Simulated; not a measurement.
# Timings for Li16SO7: PBEsol and HSE06

The system is a periodic cell of composition Li16SO7. A run at the HSE06 level (96 atoms, 1×1×1 shifted k mesh) needed 62 s, on one NVIDIA H100 GPU and 2 threads of an AMD EPYC 7R13 (Zen 3).

Cell: 96 atoms, space group P1, edges of 9.460 Å, angles of 90°, 8.82 Å³ per atom. Single point with forces, populations and analysis of states, run with an electronic-structure code. Settings: plane waves to 420 eV with PAW; a 1×1×1 shifted k mesh; no spin polarisation; symmetry off. HSE06 took 62 s on one NVIDIA H100 GPU and 2 threads of an AMD EPYC 7R13 (Zen 3). Result: gap 5.96 eV, largest force 0.037 eV/Å.

Starting cell: 96 atoms, space group P1, edges of 9.418 Å, angles of 90°, 8.70 Å³ per atom. Relaxation of the atoms and part of the cell, run with an electronic-structure code. Further output: populations. Settings: plane waves to 420 eV with PAW; a 1×1×1 shifted k mesh; no spin polarisation; symmetry off. PBEsol took 45 s on one NVIDIA H100 GPU and 2 threads of an AMD EPYC 7R13 (Zen 3). Result: relaxed volume 8.82 Å³/atom, gap 4.53 eV.

The HSE06 run was launched with `dft run in.yaml --threads 2 --pin off --max-ram 30400MiB --runs-dir r --events-out ev --progress --plain --backend cuda --devices 0, --max-vram 18GiB`.

Each time is the wall time of a single run on a shared host, where other jobs can slow it. Other jobs may have used the GPU too. The program was a development build of December 2026, and later builds may differ in speed. Gaps are read on the k mesh, which can miss the band edges. Results belong to these settings; their convergence is not shown here.
